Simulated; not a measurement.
Timings for SnGeSiH4: HF and r²SCAN

SnGeSiH4 (SMILES [SiH2]=[Ge]=[SnH2]) has 7 atoms, and is taken here as neutral and with spin multiplicity 1. A run at the r²SCAN-D4/def2-SVP level (96 basis functions) finished in 1.8 s, on 2 threads of an Intel Xeon Platinum 8259CL (Cascade Lake). Every run below took under ten seconds.

Neighbour distances: Sn–Ge 2.84 Å, Ge–Si 2.30 Å, Sn–H 1.80 Å, Si–H 1.47 Å. Single points, computed with an electronic-structure code. Each one ran with 2 threads of an Intel Xeon Platinum 8259CL (Cascade Lake).

Method     Basis                    Energy (hartree)  HOMO–LUMO gap (eV)  Wall time  Notes
r²SCAN-D4  def2-SVP (96 functions)  −2582.80864       1.12                1.8 s      no search from other starts; core potential
HF         STO-3G (58 functions)    −8302.80951       –                   1.1 s

No ratio is drawn from the two times, since the runs differ in settings.

The r²SCAN-D4/def2-SVP run was launched with:
    dft run input.yaml --threads 2 --pin off --max-ram 4350MiB --events-out events.jsonl --progress --plain --runs-dir runs

Times are wall-clock times, each measured once on a host shared with other jobs, which makes it rough. The program was a development build of December 2026, and later builds may differ in speed. Unless noted, its times include a search for a lower state from other starts. Results belong to these settings; their convergence is not shown here.
